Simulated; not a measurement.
# The cost of calculations on C2H12InNSi

C2H12InNSi (SMILES CC[SiH2][NH2+][InH3-]) has 17 atoms, and is taken here as neutral and with spin multiplicity 1. A run at the CCSD(T)/def2-SVP level (146 basis functions) needed 68 s, on 2 threads of an Arm Neoverse V2.

Neighbour distances include: In–N 2.42 Å, Si–N 1.79 Å, Si–C 1.87 Å, C–C 1.53 Å. Single points, run with an electronic-structure code. Settings: core potential. Each one ran with 2 threads of an Arm Neoverse V2.

| Method | Basis | Energy (hartree) | Correlation energy (hartree) | Wall time | Notes |
| --- | --- | --- | --- | --- | --- |
| MP2 | def2-TZVPP (353 functions) | −616.40958 | −1.01949 | 20 s | 12 frozen orbitals |
| CCSD(T) | def2-SVP (146 functions) | −615.90658 | −0.78114 | 68 s | 12 frozen orbitals |

No cost ratio is given, since the runs differ in settings.

Another geometry was used too. Neighbour distances include: In–N 2.36 Å, Si–N 1.78 Å, Si–C 1.90 Å, C–C 1.53 Å. Single point, computed with an electronic-structure code. Settings: def2-SVP (146 functions); no search from other starts; core potential. r²SCAN-D4 took 4.5 s on 2 threads of an Arm Neoverse V2. Result: energy −617.57278 hartree, HOMO–LUMO gap 5.66 eV.

The CCSD(T)/def2-SVP run was launched with `dft run input.yaml --threads 2 --pin off --max-ram 6090MiB --events-out events.jsonl --progress --plain --runs-dir runs`.

Times are wall-clock times, each measured once on a shared host, where other jobs can slow it. The program was a development build of December 2026, and later builds may differ in speed. Unless noted, its times include a search for a lower state from other starts. Results belong to these settings; their convergence is not shown here.
